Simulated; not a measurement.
# How long does CCSD(T) take for C4H10OSSi?

C4H10OSSi (SMILES [SiH3]C1CCOC1S) has 17 atoms, and is taken here as neutral and with spin multiplicity 1. A run at the CCSD(T)/def2-SVP level (156 basis functions) took 1.8 min, on 2 threads of an Intel Xeon at 2.5 GHz (Skylake/Cascade Lake). Every run below took under five minutes.

Neighbour distances include: C–S 1.87 Å, Si–C 1.90 Å, C–O 1.39 to 1.43 Å, C–C 1.54 to 1.55 Å. Single points, run with an electronic-structure code. Hardware for each run: 2 threads of an Intel Xeon at 2.5 GHz (Skylake/Cascade Lake).
- MP2 (def2-TZVPP, 379 functions; 15 frozen orbitals): 57 s; energy −919.92895 hartree, correlation energy −1.22012 hartree
- CCSD(T) (def2-SVP, 156 functions; 15 frozen orbitals): 1.8 min; energy −919.29637 hartree, correlation energy −1.08893 hartree

No cost ratio is given, since the runs differ in settings.

Another geometry was used too. Neighbour distances include: C–S 1.87 Å, Si–C 1.91 Å, C–O 1.38 to 1.43 Å, C–C 1.52 to 1.53 Å. Single point, computed with an electronic-structure code. Settings: def2-SVP (156 functions); no search from other starts. r²SCAN-D4 took 7.2 s on 2 threads of an Intel Xeon at 2.5 GHz (Skylake/Cascade Lake). Result: energy −920.75716 hartree, HOMO–LUMO gap 5.70 eV.

The CCSD(T)/def2-SVP run was launched with `dft run input.yaml --threads 2 --pin off --max-ram 5220MiB --events-out events.jsonl --progress --plain --runs-dir runs`.

Times are wall-clock times, each measured once on a host shared with other jobs, which makes it rough. The times of the program are those of a development build of December 2026. Unless noted, its times include a search for a lower state from other starts. Results belong to these settings; their convergence is not shown here.
